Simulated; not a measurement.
# What PBE and MP2 cost for Si2F3

Si2F3 has 5 atoms, and is taken here with a charge of −1 and with spin multiplicity 3, which need not be its ground state. A run at the MP2/def2-TZVPD level (206 basis functions) needed 2.6 s, on 4 threads of an Intel Xeon Platinum 8488C (Sapphire Rapids), building on an earlier run. Every run below took under ten seconds.

Neighbour distances: Si–Si 2.48 Å, Si–F 1.72 to 1.74 Å. Single points, run with an electronic-structure code. Settings: unrestricted; no search from other starts. Each one ran with 4 threads of an Intel Xeon Platinum 8488C (Sapphire Rapids).

| Method | Basis | Energy (hartree) | Correlation energy (hartree) | Wall time | Notes |
| --- | --- | --- | --- | --- | --- |
| PBE-D4 | def2-TZVPD (206 functions) | −878.27226 | – | 1.6 s | started from an earlier run |
| r²SCAN-D4 | def2-TZVPD (206 functions) | −878.66118 | – | 3.3 s | started from an earlier run |
| HF | STO-3G (33 functions) | −865.13034 | – | 0.10 s |  |
| B3LYP-D4 | def2-TZVPD (206 functions) | −878.88233 | – | 3.1 s | started from an earlier run |
| PBE0-D4 | def2-TZVPD (206 functions) | −878.30783 | – | 2.9 s | started from an earlier run |
| ωB97M-V | def2-TZVPD (206 functions) | −878.72689 | – | 6.5 s | started from an earlier run |
| MP2 | def2-TZVPD (206 functions) | −877.43700 | −0.95579 | 2.6 s | 13 frozen orbitals; started from an earlier run |

No ratio to PBE-D4/def2-TZVPD is drawn for the higher levels, because of a start from an earlier run. The highest filled level lies above zero in at least one run, where the extra charge is then held only by the finite basis.

The MP2/def2-TZVPD run was launched with `dft run in.yaml --threads 4 --pin off --events-out ev --progress --plain --max-ram 4787MiB`.

Times are wall-clock times, each measured once on a shared host, where other jobs can slow it. The times of the program are those of a development build of December 2026. Results belong to these settings; their convergence is not shown here.
